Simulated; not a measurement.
# What HF and r²SCAN cost for CH3OSn

CH3OSn has 6 atoms, and is taken here with a charge of −1 and with spin multiplicity 1. A run at the r²SCAN-D4/def2-SVPD level (99 basis functions) needed 3.9 s, on 1 thread of an Intel Xeon at 2.5 GHz (Skylake/Cascade Lake).

Neighbour distances: Sn–C 2.26 Å, C–O 1.27 Å, Sn–H 1.87 Å, C–H 1.12 to 1.27 Å. Single points, computed with an electronic-structure code. Each run used 1 thread of an Intel Xeon at 2.5 GHz (Skylake/Cascade Lake).
- r²SCAN-D4 (def2-SVPD, 99 functions; no search from other starts; core potential): 3.9 s; energy −329.34038 hartree
- HF (STO-3G, 40 functions): 1.5 s; energy −6075.95471 hartree

No ratio is drawn from the two times, since the runs differ in settings.

The r²SCAN-D4/def2-SVPD run was launched with `dft run input.yaml --threads 1 --pin off --max-ram 2610MiB --events-out events.jsonl --progress --plain --runs-dir runs`.

Each time is the wall time of a single run on a host shared with other jobs, which makes it rough. The program was a development build of December 2026, and later builds may differ in speed. Unless noted, its times include a search for a lower state from other starts. The results hold for the settings shown, and need not be converged.
